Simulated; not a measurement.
# BSi30C32 at 2 levels of theory: results, times and hardware

The system is a supercell of composition BSi30C32. A run at the HSE06 level (63 atoms, 1×1×1 shifted k mesh) finished in 26 s, on one NVIDIA H100 GPU and 4 threads of an AMD EPYC 7R13 (Zen 3). Every run below took under a minute.

Cell: 63 atoms, edges of 8.714 Å, angles of 90°, 10.50 Å³ per atom. Single point with forces, populations, fields on a grid and analysis of states, computed with an electronic-structure code. Settings: plane waves to 420 eV with PAW; a 1×1×1 shifted k mesh; spin-polarised; symmetry off. HSE06 took 26 s on one NVIDIA H100 GPU and 4 threads of an AMD EPYC 7R13 (Zen 3). Result: largest force 0.489 eV/Å.

At one k point in this cell, the results of HSE06 may be off.

Starting cell: 63 atoms, edges of 8.714 Å, angles of 90°, 10.50 Å³ per atom. Its atoms' positions may differ from those above. Relaxation of the atoms, computed with an electronic-structure code. Further output: populations. Settings: plane waves to 420 eV with PAW; a 1×1×1 shifted k mesh; spin-polarised; symmetry off. PBEsol took 8.3 s on one NVIDIA H100 GPU and 4 threads of an AMD EPYC 7R13 (Zen 3). Result: gap 0.77 eV, net moment 1.00 μB.

The HSE06 run was launched with `dft run in.yaml --threads 4 --pin off --max-ram 42750MiB --runs-dir r --events-out ev --progress --plain --backend cuda --devices 0, --max-vram 37GiB`.

Each time is the wall time of a single run on a shared host, where other jobs can slow it. Other jobs may have used the GPU too. The program was a development build of December 2026, and later builds may differ in speed. With spin, its times can include a search for a lower state. Gaps lie between the cell's highest filled and lowest empty level on the k mesh. The 1×1×1 mesh is coarse, and a denser one would cost more. Some runs may not have reached the lowest state. Results belong to these settings; their convergence is not shown here.
